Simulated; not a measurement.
Timings for InSiH2OF: HF and r²SCAN

InSiH2OF (SMILES O[SiH-][In+][F]) has 6 atoms, and is taken here as neutral and with spin multiplicity 1. A run at the r²SCAN-D4/def2-SVP level (82 basis functions) finished in 0.76 s, on 2 threads of an Intel Xeon 6975P-C (Granite Rapids). Every run below took under ten seconds.

Neighbour distances include: In–Si 2.86 Å, In–F 2.16 Å, Si–O 1.65 Å, Si–H 1.49 Å. Single points, run with an electronic-structure code. Hardware for each run: 2 threads of an Intel Xeon 6975P-C (Granite Rapids).

Method     Basis                    Energy (hartree)  HOMO–LUMO gap (eV)  Wall time  Notes
r²SCAN-D4  def2-SVP (82 functions)  −655.67683        3.14                0.76 s     no search from other starts; core potential
HF         STO-3G (48 functions)    −6141.43537       –                   0.28 s

No ratio is drawn from the two times, since the runs differ in settings.

The r²SCAN-D4/def2-SVP run was launched with:
    dft run input.yaml --threads 2 --pin off --max-ram 4350MiB --events-out events.jsonl --progress --plain --runs-dir runs

Each time is the wall time of a single run on a shared host, where other jobs can slow it. The program was a development build of December 2026, and later builds may differ in speed. Unless noted, its times include a search for a lower state from other starts. Results belong to these settings; their convergence is not shown here.
